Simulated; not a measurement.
# AlSiN2: results and run times by method

AlSiN2 (SMILES [Al]1[N]2[Si][N]12) has 4 atoms, and is taken here as neutral and with spin multiplicity 2. A run at the CCSD(T)/def2-SVP level (64 basis functions) took 13 s, on 1 thread of an AMD EPYC (Zen 3). Every run below took under a minute.

Neighbour distances: Si–N 1.76 Å, Al–N 1.99 Å, N–N 1.50 Å. Single points, run with an electronic-structure code. Settings: unrestricted. Each run used 1 thread of an AMD EPYC (Zen 3).

| Method | Basis | Energy (hartree) | Correlation energy (hartree) | Dipole (D) | Wall time | Notes |
| --- | --- | --- | --- | --- | --- | --- |
| PBE0 | def2-TZVPD (160 functions) | −641.05534 | – | 2.11 | 26 s | also forces |
| MP2 | def2-TZVPP (146 functions) | −640.27403 | −0.52811 | – | 45 s | 12 frozen orbitals |
| CCSD(T) | def2-SVP (64 functions) | −639.89618 | −0.47742 | – | 13 s | 12 frozen orbitals |

No ratio to PBE0/def2-TZVPD is drawn for MP2/def2-TZVPP or CCSD(T)/def2-SVP, since the runs differ in settings.

Another geometry was used too. Neighbour distances: Si–N 1.73 Å, Al–N 1.85 Å, N–N 1.47 Å. Single point, computed with an electronic-structure code. Settings: def2-SVP (64 functions); unrestricted; no search from other starts. r²SCAN-D4 took 6.9 s on 1 thread of an AMD EPYC (Zen 3). Result: energy −640.97180 hartree.

The CCSD(T)/def2-SVP run was launched with `dft run input.yaml --threads 1 --pin off --max-ram 2610MiB --events-out events.jsonl --progress --plain --runs-dir runs`.

Times are wall-clock times, each measured once on a host shared with other jobs, which makes it rough. The times of the program are those of a development build of December 2026. Unless noted, its times include a search for a lower state from other starts. Results belong to these settings; their convergence is not shown here.
